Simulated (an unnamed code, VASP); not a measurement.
# RbAg: LDA and r²SCAN

The system is a crystal of composition RbAg. A relaxation of cell and atoms at the r²SCAN level (2 atoms, 14×14×14 k mesh) took 80 s in the unnamed code, on 1 thread of an Arm Neoverse V2.

Starting cell: 2 atoms, space group Pm-3m, edges of 3.962 Å, angles of 90°, 31.11 Å³ per atom. Relaxation of cell and atoms, computed with the unnamed code. Settings: plane waves to 500 eV with PAW; a 14×14×14 k mesh; no spin polarisation. r²SCAN took 80 s on 1 thread of an Arm Neoverse V2. Result: relaxed volume 38.09 Å³/atom, no gap.

Starting cell: 2 atoms, space group Pm-3m, edges of 3.971 Å, angles of 90°, 31.32 Å³ per atom. Relaxation of cell and atoms, computed with VASP 6.6.1. Settings: plane waves to 500 eV with PAW (Ag, Rb_sv); a 10×10×10 k mesh; no spin polarisation; LDA. Result: relaxed volume 32.56 Å³/atom, no gap.

A busy host probably lengthened the run of LDA.

The r²SCAN run was launched with `dft run input.yaml --threads 1 --pin off --max-ram 2560MiB --backend cpu --events-out ev --progress --plain --runs-dir out`.

Times are wall-clock times, each measured once on a shared host, where other jobs can slow it. The unnamed code was a development build of December 2026, and later builds may differ in speed. The results hold for the settings shown, and need not be converged.
